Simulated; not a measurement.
# C28H28CrN4: results and run times by method

C28H28CrN4 has 61 atoms, and is taken here as neutral and with spin multiplicity 5, which need not be its ground state. A run at the HSE06-D4/def2-SVP level (619 basis functions) finished in 9.5 s, on one NVIDIA H100 GPU and 2 threads of an AMD EPYC 7R13 (Zen 3), building on an earlier run. Every run below took under a minute.

Neighbour distances: Cr–N 2.03 Å, C–N 1.37 Å, C–C 1.38 to 1.49 Å, C–H 1.09 to 1.10 Å. Single points, run with an electronic-structure code. Settings: unrestricted; no search from other starts. Hardware for each run: one NVIDIA H100 GPU and 2 threads of an AMD EPYC 7R13 (Zen 3).

| Method | Basis | Energy (hartree) | Wall time | Notes |
| --- | --- | --- | --- | --- |
| PBE-D4 | def2-SVP (619 functions) | −2344.70767 | 12 s | density fitting; started from an earlier run; also forces |
| r²SCAN-D4 | def2-SVP (619 functions) | −2345.74967 | 12 s | density fitting; started from an earlier run; also forces |
| HF | STO-3G (206 functions) | −2311.35203 | 5.5 s |  |
| HSE06-D4 | def2-SVP (619 functions) | −2344.75642 | 9.5 s | density fitting; started from an earlier run |
| PBE0-D4 | def2-SVP (619 functions) | −2344.83841 | 7.5 s | density fitting; started from an earlier run |

No ratio to PBE-D4/def2-SVP is drawn for r²SCAN-D4/def2-SVP, HSE06-D4/def2-SVP or PBE0-D4/def2-SVP, because of different settings or a start from an earlier run. ⟨S²⟩ of the unrestricted determinant reaches 9.09, against 6.00 for a pure spin state.

The HSE06-D4/def2-SVP run was launched with `dft run in.yaml --threads 2 --pin off --events-out ev --progress --plain --max-ram 22528MiB --backend cuda --devices 0, --max-vram 18GiB`.

Each time is the wall time of a single run on a host shared with other jobs, which makes it rough. Other jobs may have used the GPU too. The program was a development build of December 2026, and later builds may differ in speed. Results belong to these settings; their convergence is not shown here.
